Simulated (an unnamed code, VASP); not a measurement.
# KMgH3 at 5 levels of theory: results, times and hardware

The system is a crystal of composition KMgH3. A run at the G₀W₀@LDA level (5 atoms, 4×4×4 k mesh) took 2.2 min in VASP, with 1 MPI rank on an Intel Xeon Platinum 8375C (Ice Lake).

Cell: 5 atoms, space group Pm-3m, edges of 3.992 Å, angles of 90°, 12.72 Å³ per atom. Single points, computed with VASP 6.6.1. Settings: no spin polarisation.

| Method | Basis | k mesh | Gap (eV) | Pressure (GPa) | Wall time | Hardware | Notes |
| --- | --- | --- | --- | --- | --- | --- | --- |
| PBE | PAW (H, K_sv, Mg), 600 eV | 6×6×6 | 2.52 | 0.8 | 8.1 s | 1 MPI rank, Intel Xeon 6975P-C (Granite Rapids) |  |
| r²SCAN | PAW (H, K_sv, Mg), 660 eV | 6×6×6 | 3.17 | −0.1 | 38 s | 1 MPI rank, Intel Xeon 6975P-C (Granite Rapids) | also fields on a grid |
| G₀W₀@LDA | PAW (H_GW, K_sv_GW, Mg_GW), 500 eV | 4×4×4 | 4.30 | – | 2.2 min | 1 MPI rank, Intel Xeon Platinum 8375C (Ice Lake) | 37 bands; screening to 60 eV; PRECFOCK = Fast |

No ratio to PBE is drawn for r²SCAN or G₀W₀@LDA, since the runs differ in hardware or settings. The 4.30 eV of G₀W₀@LDA is a quasiparticle gap; its starting point has 2.13 eV. The time of r²SCAN includes a first step with PBE, which took 9.7 s. Of the 2.2 min for G₀W₀@LDA, the GW step itself took 44 s.

The cell is the same as above. Single points with forces, stress and bands on a path, run with the unnamed code. Settings: no spin polarisation.

| Method | Basis | k mesh | Gap (eV) | Pressure (GPa) | Hardware | Notes |
| --- | --- | --- | --- | --- | --- | --- |
| PBE | PAW, 420 eV | 6×6×6 | 2.54 | 0.9 | 4 threads, Arm Neoverse V2 | also fields on a grid |
| r²SCAN | PAW, 500 eV | 6×6×6 | 3.20 | 0.0 | 4 threads, Arm Neoverse V2 | also fields on a grid |
| PBE0 | PAW, 420 eV | 4×4×4 | 4.28 | 0.2 | 1 × NVIDIA H100 + 2 threads, AMD EPYC 7R13 (Zen 3) |  |

No ratio to PBE is drawn for r²SCAN or PBE0, since the runs differ in hardware or settings.

Starting cell: 5 atoms, space group Pm-3m, edges of 4.025 Å, angles of 90°, 13.04 Å³ per atom. Relaxations of cell and atoms, run with VASP 6.6.1. Settings: plane waves to 600 eV with PAW (H, K_sv, Mg); a 6×6×6 k mesh; no spin polarisation.

| Method | Relaxed volume (Å³/atom) | Gap (eV) | Wall time | Hardware |
| --- | --- | --- | --- | --- |
| PBEsol | 12.60 | 2.36 | 16 s | 1 MPI rank, Intel Xeon 6975P-C (Granite Rapids) |
| r²SCAN | 12.69 | 3.18 | 1.7 min | 1 MPI rank, Intel Xeon Platinum 8559C (Emerald Rapids) |

No cost ratio is given, since the runs differ in hardware and settings. The cell relaxes to 12.69 Å³ per atom with r²SCAN, against 12.60 with PBEsol. The time of r²SCAN includes a first step with PBE, which took 9.7 s.

Each step of the G₀W₀@LDA run was launched with `mpirun -np 1 vasp_std > vasp.out`.

Each time is the wall time of a single run on a host shared with other jobs, which makes it rough. Gaps are read on the k mesh, which can miss the band edges. Results belong to these settings; their convergence is not shown here.
